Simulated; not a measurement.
What PBE0 and CCSD(T) cost for CH3FInSi

CH3FInSi (SMILES F[SiH+][CH2][In]) has 7 atoms, and is taken here with a charge of +1 and with spin multiplicity 1. A run at the CCSD(T)/def2-SVP level (87 basis functions) needed 5.1 s, on 1 thread of an Intel Xeon 6975P-C (Granite Rapids).

Neighbour distances include: In–C 2.63 Å, Si–F 1.61 Å, Si–C 1.74 Å, Si–H 1.49 Å. Single points, run with an electronic-structure code. Settings: core potential. Each one ran with 1 thread of an Intel Xeon 6975P-C (Granite Rapids).

Method   Basis                       Energy (hartree)  Correlation energy (hartree)  HOMO–LUMO gap (eV)  Wall time  Notes
PBE0     def2-TZVPD (203 functions)  −618.98897        –                             4.90                7.2 s      also forces
MP2      def2-TZVPP (196 functions)  −617.88472        −0.78866                      –                   4.8 s      11 frozen orbitals
CCSD(T)  def2-SVP (87 functions)     −617.33230        −0.52190                      –                   5.1 s      11 frozen orbitals

No ratio to PBE0/def2-TZVPD is drawn for MP2/def2-TZVPP or CCSD(T)/def2-SVP, since the runs differ in settings.

The CCSD(T)/def2-SVP run was launched with:
    dft run input.yaml --threads 1 --pin off --max-ram 2610MiB --events-out events.jsonl --progress --plain --runs-dir runs

Each time is the wall time of a single run on a shared host, where other jobs can slow it. The program was a development build of December 2026, and later builds may differ in speed. Unless noted, its times include a search for a lower state from other starts. Results belong to these settings; their convergence is not shown here.
